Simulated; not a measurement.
# Li8HfO6 at 2 levels of theory: results, times and hardware

The system is a crystal of composition Li8HfO6. A run at the r²SCAN level (15 atoms, 5×5×5 k mesh) needed 30 s, on 1 thread of an Arm Neoverse V2. Every run below took under a minute.

Cell: 15 atoms, space group R-3, edges of 5.983 Å, angles of 54°, 8.68 Å³ per atom. Single points with forces, stress, populations, fields on a grid and field gradients, run with an electronic-structure code. Settings: a 5×5×5 k mesh; no spin polarisation. Hardware for each run: 1 thread of an Arm Neoverse V2.
- PBE (plane waves to 420 eV with PAW): 14 s; gap 5.54 eV, pressure 4.9 GPa, largest force 0.328 eV/Å
- r²SCAN (plane waves to 500 eV with PAW): 30 s; gap 6.13 eV, pressure 1.4 GPa, largest force 0.178 eV/Å

No ratio is drawn from the two times, since the runs differ in settings.

The r²SCAN run was launched with `dft run input.yaml --threads 1 --pin off --max-ram 2560MiB --backend cpu --events-out ev --progress --plain --runs-dir out`.

Times are wall-clock times, each measured once on a host shared with other jobs, which makes it rough. The program was a development build of December 2026, and later builds may differ in speed. Gaps are read on the k mesh, which can miss the band edges. Results belong to these settings; their convergence is not shown here.
